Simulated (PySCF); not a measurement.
# How long does PBE0 take for C2H4Ga?

C2H4Ga (SMILES C#C.[GaH2]) has 7 atoms, and is taken here as neutral and with spin multiplicity 2. A run at the PBE0-D3(BJ)/cc-pVTZ level (159 basis functions) took 15 s in PySCF, on 1 thread of an Intel Xeon at 2.5 GHz. Every run below took under a minute.

Neighbour distances: C–C 1.21 Å, Ga–H 1.60 Å, C–H 1.07 to 1.08 Å. No bond of normal length joins C2H2 and GaH2, which come within 2.82 Å. Single points, run with PySCF 2.14.0 (with in-house routines). Settings: unrestricted; density fitting. Hardware for each run: 1 thread of an Intel Xeon at 2.5 GHz.
- PBE0-D3(BJ) (cc-pVTZ, 159 functions): 15 s; energy −2003.02456 hartree, dipole 0.46 D
- ωB97X-D3(BJ) (def2-TZVPD, 164 functions): 37 s; energy −2003.34168 hartree, dipole 0.47 D

No ratio is drawn from the two times, since the runs differ in settings.

Times are wall-clock times, each measured once on a shared host, where other jobs can slow it. The results hold for the settings shown, and need not be converged.
